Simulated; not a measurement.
# C3H3LiMg: results and run times by method

C3H3LiMg has 8 atoms, and is taken here as neutral and with spin multiplicity 1. A run at the r²SCAN-D4/def2-SVP level (84 basis functions) finished in 1.7 s, on 2 threads of an Arm Neoverse V1. Every run below took under ten seconds.

Neighbour distances include: Mg–C 2.15 to 2.53 Å, Li–Mg 3.21 Å, C–C 1.23 to 1.42 Å, Li–C 1.85 Å. Single points, computed with an electronic-structure code. Hardware for each run: 2 threads of an Arm Neoverse V1.
- r²SCAN-D4 (def2-SVP, 84 functions; no search from other starts): 1.7 s; energy −323.35375 hartree
- HF (STO-3G, 32 functions): 0.12 s; energy −318.29513 hartree

No ratio is drawn from the two times, since the runs differ in settings.

The r²SCAN-D4/def2-SVP run was launched with `dft run input.yaml --threads 2 --pin off --max-ram 4350MiB --events-out events.jsonl --progress --plain --runs-dir runs`.

Times are wall-clock times, each measured once on a shared host, where other jobs can slow it. The program was a development build of December 2026, and later builds may differ in speed. Unless noted, its times include a search for a lower state from other starts. The results hold for the settings shown, and need not be converged.
